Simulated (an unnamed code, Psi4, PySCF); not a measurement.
What PBE and CCSD(T) cost for Si2H4Cl

Si2H4Cl has 7 atoms, and is taken here with a charge of −1 and with spin multiplicity 1. A run at the CCSD(T)/def2-TZVPPD level (215 basis functions) took 71 s in the unnamed code, on 2 threads of an Arm Neoverse V1.

Neighbour distances: Si–Cl 2.15 Å, Si–Si 2.33 Å, Si–H 1.50 to 1.54 Å. Single points, computed with the unnamed code. Settings: def2-TZVPPD (215 functions). Hardware for each run: 2 threads of an Arm Neoverse V1.

Method     Energy (hartree)  Correlation energy (hartree)  HOMO–LUMO gap (eV)  Wall time  Notes
PBE-D4     −1041.20740       –                             –                   3.0 s
r²SCAN-D4  −1041.60807       –                             –                   9.5 s
B3LYP-D4   −1041.76684       –                             –                   4.4 s
PBE0-D4    −1041.30063       –                             4.59                4.9 s
ωB97M-V    −1041.61530       –                             –                   18 s
CCSD(T)    −1040.30580       −0.53704                      –                   71 s       15 frozen orbitals

On like hardware and at like settings, r²SCAN-D4 took about 3.2 times as long as PBE-D4, ωB97M-V about 5.9 times and CCSD(T) about 24 times.

Another geometry was used too. Neighbour distances: Si–Cl 2.06 Å, Si–Si 2.32 Å, Si–H 1.48 to 1.49 Å. Single points with forces, run with Psi4 1.11. Settings: aug-cc-pVDZ (117 functions).

Method  Energy (hartree)  HOMO–LUMO gap (eV)
PBE     −1041.13964       1.69
TPSS    −1041.70973       1.78
HSE06   −1041.28774       2.19

No ratio to PBE is drawn for TPSS or HSE06, since the runs differ in hardware or settings. The highest filled level lies above zero in at least one run, where the extra charge is then held only by the finite basis.

The geometry is the same as just above. Single point with forces, run with PySCF 2.14.0. Settings: cc-pV(D+d)Z (89 functions), MP2 (15 frozen orbitals). Result: energy −1040.06501 hartree, correlation energy −0.34830 hartree.

The CCSD(T)/def2-TZVPPD run was launched with:
    dft run in.yaml --threads 2 --pin off --events-out ev --progress --plain --max-ram 4352MiB

Each time is the wall time of a single run on a shared host, where other jobs can slow it. The times of the unnamed code are those of a development build of December 2026. Unless noted, its times include a search for a lower state from other starts. Results belong to these settings; their convergence is not shown here.
